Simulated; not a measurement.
# The cost of calculations on AlH2O

AlH2O has 4 atoms, and is taken here with a charge of +1 and with spin multiplicity 3, which need not be its ground state. A run at the B2PLYP/def2-QZVPP level (187 basis functions) took 19 s, on 1 thread of an Arm Neoverse V2. Every run below took under a minute.

Neighbour distances: Al–O 1.70 Å, Al–H 1.61 Å, O–H 0.96 Å. Single points, computed with an electronic-structure code.

| Method | Basis | Energy (hartree) | Correlation energy (hartree) | Wall time | Hardware | Notes |
| --- | --- | --- | --- | --- | --- | --- |
| BLYP | def2-QZVPP (187 functions) | −318.50335 | – | 9.0 s | 1 thread, Arm Neoverse V2 | unrestricted |
| PBE | def2-QZVPP (187 functions) | −318.28526 | – | 7.5 s | 1 thread, Arm Neoverse V2 | unrestricted |
| B97M-V | def2-QZVPP (187 functions) | −318.41195 | – | 35 s | 1 thread, Arm Neoverse V2 | unrestricted |
| r²SCAN | def2-QZVPP (187 functions) | −318.43827 | – | 14 s | 1 thread, Arm Neoverse V2 | unrestricted |
| HF | def2-QZVPP (187 functions) | −317.63568 | – | 14 s | 1 thread, Arm Neoverse V2 | unrestricted |
| B3LYP | def2-QZVPP (187 functions) | −318.52179 | – | 8.5 s | 1 thread, Arm Neoverse V2 | unrestricted |
| PBE0 | def2-QZVPP (187 functions) | −318.29855 | – | 8.5 s | 1 thread, Arm Neoverse V2 | unrestricted |
| ωB97M-V | def2-QZVPP (187 functions) | −318.44139 | – | 27 s | 1 thread, Arm Neoverse V2 | unrestricted |
| B2PLYP | def2-QZVPP (187 functions) | −318.33226 | – | 19 s | 1 thread, Arm Neoverse V2 | 6 frozen orbitals; unrestricted |
| MP2 | cc-pVDZ (42 functions) | −317.76669 | −0.19293 | 6.5 s | 1 thread, AMD EPYC | no frozen orbitals; restricted open-shell; also forces |
| RPA@PBE | cc-pVDZ (42 functions) | −317.93340 | −0.39439 | 4.2 s | 1 thread, AMD EPYC | 6 frozen orbitals; unrestricted |
| CCSD | def2-SVPD (63 functions) | −317.67126 | −0.24487 | 44 s | 1 thread, AMD EPYC | 6 frozen orbitals; restricted open-shell |

No ratio to PBE/def2-QZVPP is drawn for the higher levels, because of different hardware or settings or searches for a lower state. The T1 diagnostic reaches 0.080, so coupled cluster is less dependable here than usual.

The B2PLYP/def2-QZVPP run was launched with `dft run in.yaml --threads 1 --pin off --events-out ev --progress --plain --max-ram 2393MiB`.

Each time is the wall time of a single run on a shared host, where other jobs can slow it. The times of the program are those of a development build of December 2026. Unless noted, its times include a search for a lower state from other starts. The results hold for the settings shown, and need not be converged.
